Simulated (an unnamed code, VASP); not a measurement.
# Mg3Sn2: PBE and r²SCAN

The system is a crystal of composition Mg3Sn2. A relaxation of cell and atoms at the r²SCAN level (5 atoms, 12×12×6 k mesh) took 4.5 min in the unnamed code, on 1 thread of an Arm Neoverse V2.

Starting cell: 5 atoms, space group P-3m1, edges of 4.569, 4.569 and 7.240 Å, angles of 90°, 90° and 120°, 26.18 Å³ per atom. Relaxation of cell and atoms, computed with the unnamed code. Settings: plane waves to 500 eV with PAW; a 12×12×6 k mesh; no spin polarisation. r²SCAN took 4.5 min on 1 thread of an Arm Neoverse V2. Result: relaxed volume 25.95 Å³/atom, no gap.

Starting cell: 5 atoms, space group P-3m1, edges of 4.377, 4.377 and 6.917 Å, angles of 90°, 90° and 60°, 22.95 Å³ per atom. Relaxation of cell and atoms, computed with VASP 6.6.1. Further output: populations. Settings: plane waves to 600 eV with PAW (Mg, Sn_d); a 5×5×3 k mesh; noncollinear spin; PBE+SOC. Result: relaxed volume 26.38 Å³/atom.

The r²SCAN run was launched with `dft run input.yaml --threads 1 --pin off --max-ram 2560MiB --backend cpu --events-out ev --progress --plain --runs-dir out`.

Each time is the wall time of a single run on a shared host, where other jobs can slow it. The unnamed code was a development build of December 2026, and later builds may differ in speed. The results hold for the settings shown, and need not be converged.
